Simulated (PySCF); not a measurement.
# What KT2 and PBE0 cost for C5H12N2Si

C5H12N2Si (SMILES C1CN(C2CC2)[SiH2]N1) has 20 atoms, and is taken here as neutral and with spin multiplicity 1. An NMR calculation at the PBE0/pcSseg-1 level (203 basis functions) needed 87 s in PySCF, on 1 thread of an Intel Xeon at 2.5 GHz. Every run below took under five minutes.

Neighbour distances include: Si–N 1.74 Å, C–N 1.42 to 1.45 Å, C–C 1.50 to 1.53 Å, Si–H 1.50 Å. NMR calculations, computed with PySCF 2.14.0 (with in-house routines). Settings: pcSseg-1 (203 functions); density fitting. Each one ran with 1 thread of an Intel Xeon at 2.5 GHz.
- KT2: 2.5 min; mean C shielding 153.6 ppm, mean H shielding 28.91 ppm, HOMO–LUMO gap 4.60 eV
- PBE0 (continuum solvent, cyclohexane): 87 s; mean C shielding 156.0 ppm, mean H shielding 29.08 ppm, HOMO–LUMO gap 6.87 eV

No cost ratio is given, since the runs differ in settings.

Times are wall-clock times, each measured once on a shared host, where other jobs can slow it. The results hold for the settings shown, and need not be converged.
